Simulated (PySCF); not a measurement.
GePH3F: results and run times by method

GePH3F (SMILES [F][GeH2][PH]) has 6 atoms, and is taken here as neutral and with spin multiplicity 2. A run at the LRC-wPBE/def2-SVP level (79 basis functions) needed 14 s in PySCF, on 1 thread of an Arm Neoverse V2.

Neighbour distances: Ge–P 2.28 Å, Ge–F 1.76 Å, Ge–H 1.52 Å, P–H 1.40 Å. The geometry need not be a minimum. Single points, computed with PySCF 2.14.0. Settings: unrestricted. Each one ran with 1 thread of an Arm Neoverse V2.

Method    Basis                    Energy (hartree)  Dipole (D)  Wall time  Notes
HF        pc-1 (74 functions)      −2517.14419       3.50        2.1 s      density fitting with def2-universal-jkfit
LRC-wPBE  def2-SVP (79 functions)  −2519.05007       2.89        14 s       density fitting

No cost ratio is given, since the runs differ in settings.

The LRC-wPBE/def2-SVP run was launched with:
    OMP_NUM_THREADS=1 python calc.py

Times are wall-clock times, each measured once on a shared host, where other jobs can slow it. The results hold for the settings shown, and need not be converged.
